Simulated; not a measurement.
# The cost of calculations on Si2NH6F3

Si2NH6F3 has 12 atoms, and is taken here as neutral and with spin multiplicity 1. A geometry optimisation at the PBE0-D4/STO-3G level (44 basis functions) needed 1.8 min, on 1 thread of an Intel Xeon at 2.7 GHz. Every run below took under five minutes.

Neighbour distances at the start: Si–Si 2.24 Å, Si–F 1.63 to 1.65 Å, Si–H 1.44 Å, N–H 1.05 to 1.07 Å. No bond of normal length joins Si2H3F3 and NH3, which come within 1.87 Å. Geometry optimisation, computed with an electronic-structure code. Settings: STO-3G (44 functions). PBE0-D4 took 1.8 min on 1 thread of an Intel Xeon at 2.7 GHz. Result: energy −924.59702 hartree, dipole 4.46 D.

Neighbour distances at the start: Si–Si 2.26 Å, Si–F 1.63 to 1.64 Å, Si–H 1.50 Å, N–H 1.02 Å. No bond of normal length joins Si2H3F3 and NH3, which come within 2.27 Å. Geometry optimisation, computed with an electronic-structure code. Settings: def2-SVP (122 functions); unrestricted. BLYP-D4 took 22 s on 4 threads of an Arm Neoverse N1. Result: energy −936.54076 hartree, dipole 2.35 D.

The PBE0-D4/STO-3G run was launched with `dft run input.yaml --threads 1 --pin off --max-ram 2048MiB --backend cpu --events-out ev --progress --plain --runs-dir out`.

Each time is the wall time of a single run on a host shared with other jobs, which makes it rough. The program was a development build of December 2026, and later builds may differ in speed. Unless noted, its times include a search for a lower state from other starts. Results belong to these settings; their convergence is not shown here.
